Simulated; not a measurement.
# How long does HSE06 take for BC127?

The system is a supercell of composition BC127 with a charge of +1 per cell. A run at the HSE06 level (128 atoms, 1×1×1 shifted k mesh) needed 56 s, on one NVIDIA H100 GPU and 2 threads of an AMD EPYC 7R13 (Zen 3). Every run below took under a minute.

Cell: 128 atoms, edges of 10.052 Å, angles of 60°, 5.61 Å³ per atom. Single points with forces, populations and analysis of states, computed with an electronic-structure code. Settings: a 1×1×1 shifted k mesh; no spin polarisation; symmetry off. Each one ran with one NVIDIA H100 GPU and 2 threads of an AMD EPYC 7R13 (Zen 3).

| Method | Basis | Gap (eV) | Largest force (eV/Å) | Wall time | Notes |
| --- | --- | --- | --- | --- | --- |
| r²SCAN | PAW, 500 eV | 0.32 | 0.143 | 20 s | also fields on a grid |
| HSE06 | PAW, 420 eV | – | 0.342 | 56 s |  |

No cost ratio is given, since the runs differ in settings. At one k point in this cell, the results of HSE06 may be off.

The HSE06 run was launched with `dft run in.yaml --threads 2 --pin off --max-ram 20900MiB --runs-dir r --events-out ev --progress --plain --backend cuda --devices 0, --max-vram 18GiB`.

Each time is the wall time of a single run on a shared host, where other jobs can slow it. Other jobs may have used the GPU too. The times of the program are those of a development build of December 2026. Gaps lie between the cell's highest filled and lowest empty level on the k mesh. The 1×1×1 mesh is coarse, and a denser one would cost more. The results hold for the settings shown, and need not be converged.
